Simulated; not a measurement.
The cost of calculations on SnH4BrF

SnH4BrF has 7 atoms, and is taken here as neutral and with spin multiplicity 1. A run at the CCSD(T)/def2-TZVPP level (185 basis functions) finished in 82 s, on 4 threads of an Arm Neoverse V2.

Neighbour distances: Sn–F 1.95 Å, Sn–H 1.70 Å, Br–H 1.44 Å. No bond of normal length joins SnH3F and HBr, which come within 1.80 Å. The geometry need not be a minimum. Single points, run with an electronic-structure code. Settings: core potential. Each run used 4 threads of an Arm Neoverse V2.

Method     Basis                       Energy (hartree)  Correlation energy (hartree)  HOMO–LUMO gap (eV)  Wall time  Notes
LDA        def2-TZVPP (185 functions)  −2886.18420       –                             –                   0.75 s
PBE-D4     def2-TZVPP (185 functions)  −2890.26990       –                             –                   1.2 s
B97M-V     def2-TZVPP (185 functions)  −2890.27005       –                             –                   6.0 s
r²SCAN-D4  def2-TZVPP (185 functions)  −2890.78451       –                             –                   2.8 s
B3LYP-D4   def2-TZVPP (185 functions)  −2890.87797       –                             –                   1.8 s
PBE0-D4    def2-TZVPP (185 functions)  −2890.37099       –                             6.89                2.0 s
ωB97M-V    def2-TZVPP (185 functions)  −2890.52828       –                             –                   6.5 s
PBE-QIDH   def2-TZVPP (185 functions)  −2889.85293       –                             –                   3.5 s      14 frozen orbitals
MP2        def2-QZVPP (348 functions)  −2889.08911       −1.43964                      –                   11 s       14 frozen orbitals
RPA@PBE    def2-TZVPP (185 functions)  −2888.87367       −1.33649                      –                   3.4 s      14 frozen orbitals
CCSD(T)    def2-TZVPP (185 functions)  −2888.51931       −0.92687                      –                   82 s       14 frozen orbitals

At the same numerical settings on the same kind of machine, PBE-QIDH/def2-TZVPP took about 2.9 times as long as PBE-D4/def2-TZVPP, RPA@PBE/def2-TZVPP about 2.8 times and CCSD(T)/def2-TZVPP about 68 times. No ratio to PBE-D4/def2-TZVPP is drawn for MP2/def2-QZVPP, since the runs differ in settings.

The CCSD(T)/def2-TZVPP run was launched with:
    dft run in.yaml --threads 4 --pin off --events-out ev --progress --plain --max-ram 9574MiB

Times are wall-clock times, each measured once on a host shared with other jobs, which makes it rough. The program was a development build of December 2026, and later builds may differ in speed. Unless noted, its times include a search for a lower state from other starts. The results hold for the settings shown, and need not be converged.
